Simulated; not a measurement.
What PBE and r²SCAN cost for ScWSe2O2

The system is a crystal of composition ScWSe2O2. A run at the r²SCAN level (6 atoms, 12×12×2 k mesh) needed 92 s, on 1 thread of an AMD EPYC 9R14 (Zen 4). Every run below took under five minutes.

Cell: 6 atoms, space group P3m1, edges of 3.266, 3.266 and 16.952 Å, angles of 90°, 90° and 120°, 26.10 Å³ per atom. Single points with forces, stress and populations, computed with an electronic-structure code. Settings: a 12×12×2 k mesh; spin-polarised. Each one ran with 1 thread of an AMD EPYC 9R14 (Zen 4).

Method  Basis        Gap (eV)  Pressure (GPa)  Largest force (eV/Å)  Net moment (μB)  Wall time  Notes
PBE     PAW, 420 eV  none      0.0             0.003                 1.00             3.6 min    also bands on a path, DOS and Bader charges
r²SCAN  PAW, 500 eV  0.18      −1.5            0.370                 1.00             92 s

No cost ratio is given, since the runs differ in settings.

The r²SCAN run was launched with:
    dft run input.yaml --threads 1 --pin off --max-ram 2560MiB --backend cpu --events-out ev --progress --plain --runs-dir out

Each time is the wall time of a single run on a shared host, where other jobs can slow it. The program was a development build of December 2026, and later builds may differ in speed. With spin, its times can include a search for a lower state. Gaps are read on the k mesh, which can miss the band edges. Some runs may not have reached the lowest state. Results belong to these settings; their convergence is not shown here.
